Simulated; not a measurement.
# Timings for Cd8H22Se8: PBE and PBE0

Cd8H22Se8 has 38 atoms, and is taken here as neutral and with spin multiplicity 3, which need not be its ground state. A run at the PBE0-D4/def2-TZVP level (836 basis functions) took 34 s, on one NVIDIA H100 GPU and 4 threads of an AMD EPYC 7R13 (Zen 3). Every run below took under a minute.

Neighbour distances include: Cd–Cd 3.25 to 3.26 Å, Cd–Se 2.64 to 2.94 Å, Cd–H 1.67 to 1.73 Å, Se–H 1.47 to 1.49 Å. No bond of normal length joins Cd8H20Se8 and H2, which come within 2.53 Å. Single points, computed with an electronic-structure code. Settings: def2-TZVP (836 functions); unrestricted; no search from other starts; density fitting; core potential. Each run used one NVIDIA H100 GPU and 4 threads of an AMD EPYC 7R13 (Zen 3).
- PBE-D4 (started from an earlier run): 19 s; energy −20564.95713 hartree
- PBE0-D4: 34 s; energy −20565.48803 hartree

No cost ratio is given, since the runs differ in settings.

The PBE0-D4 run was launched with `dft run in.yaml --threads 4 --pin off --events-out ev --progress --plain --max-ram 66560MiB --backend cuda --devices 0, --max-vram 37GiB`.

Times are wall-clock times, each measured once on a host shared with other jobs, which makes it rough. Other jobs may have used the GPU too. The times of the program are those of a development build of December 2026. The results hold for the settings shown, and need not be converged.
